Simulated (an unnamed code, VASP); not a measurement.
# The cost of calculations on LaOsGe3

The system is a periodic cell of composition LaOsGe3. A run at the r²SCAN level (25 atoms, 3×3×3 k mesh) took 13 s in the unnamed code, on 8 threads of an Intel Xeon 6975P-C (Granite Rapids).

Cell: 25 atoms, space group I4mm, edges of 8.619 Å, angles of 108.1°, 110.2° and 110.2°, 19.71 Å³ per atom. Single point with forces and stress, run with VASP 6.6.1. Settings: plane waves to 600 eV with PAW (Ge_d, La, Os); a 3×3×3 k mesh; no spin polarisation; PBEsol. Result: no gap, pressure 0.3 GPa, largest force 0.018 eV/Å.

Another cell: 25 atoms, space group I4mm, edges of 8.686 Å, angles of 108.2°, 110.1° and 110.1°, 20.17 Å³ per atom. Single point with forces, stress and fields on a grid, run with the unnamed code. Settings: plane waves to 500 eV with PAW; a 3×3×3 k mesh; no spin polarisation. r²SCAN took 13 s on 8 threads of an Intel Xeon 6975P-C (Granite Rapids). Result: no gap, pressure 0.2 GPa, largest force 0.026 eV/Å.

The r²SCAN run was launched with `dft run input.yaml --threads 8 --pin off --max-ram 14336MiB --backend cpu --events-out ev --progress --plain --runs-dir out`.

Each time is the wall time of a single run on a host shared with other jobs, which makes it rough. The unnamed code was a development build of December 2026, and later builds may differ in speed. The results hold for the settings shown, and need not be converged.
